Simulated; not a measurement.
C4H5NSi at 3 levels of theory: results, times and hardware

C4H5NSi (SMILES C#CC([SiH3])C#N) has 11 atoms, and is taken here as neutral and with spin multiplicity 1. A run at the CCSD(T)/def2-SVP level (113 basis functions) finished in 27 s, on 2 threads of an AMD EPYC (Zen 3). Every run below took under a minute.

Neighbour distances include: Si–C 1.94 Å, C–N 1.16 Å, C–C 1.21 to 1.46 Å, Si–H 1.49 Å. Single points, run with an electronic-structure code. Each run used 2 threads of an AMD EPYC (Zen 3).

Method   Basis                       Energy (hartree)  Correlation energy (hartree)  Wall time  Notes
MP2      def2-TZVPP (267 functions)  −498.69758        −0.92890                      21 s       10 frozen orbitals
CCSD(T)  def2-SVP (113 functions)    −498.27130        −0.84205                      27 s       10 frozen orbitals

No cost ratio is given, since the runs differ in settings.

Another geometry was used too. Neighbour distances include: Si–C 1.94 Å, C–N 1.14 Å, C–C 1.20 to 1.45 Å, Si–H 1.46 Å. Single point, run with an electronic-structure code. Settings: def2-SVP (113 functions); no search from other starts. r²SCAN-D4 took 4.2 s on 2 threads of an AMD EPYC (Zen 3). Result: energy −499.16803 hartree, HOMO–LUMO gap 6.49 eV.

The CCSD(T)/def2-SVP run was launched with:
    dft run input.yaml --threads 2 --pin off --max-ram 5220MiB --events-out events.jsonl --progress --plain --runs-dir runs

Times are wall-clock times, each measured once on a host shared with other jobs, which makes it rough. The times of the program are those of a development build of December 2026. Unless noted, its times include a search for a lower state from other starts. Results belong to these settings; their convergence is not shown here.
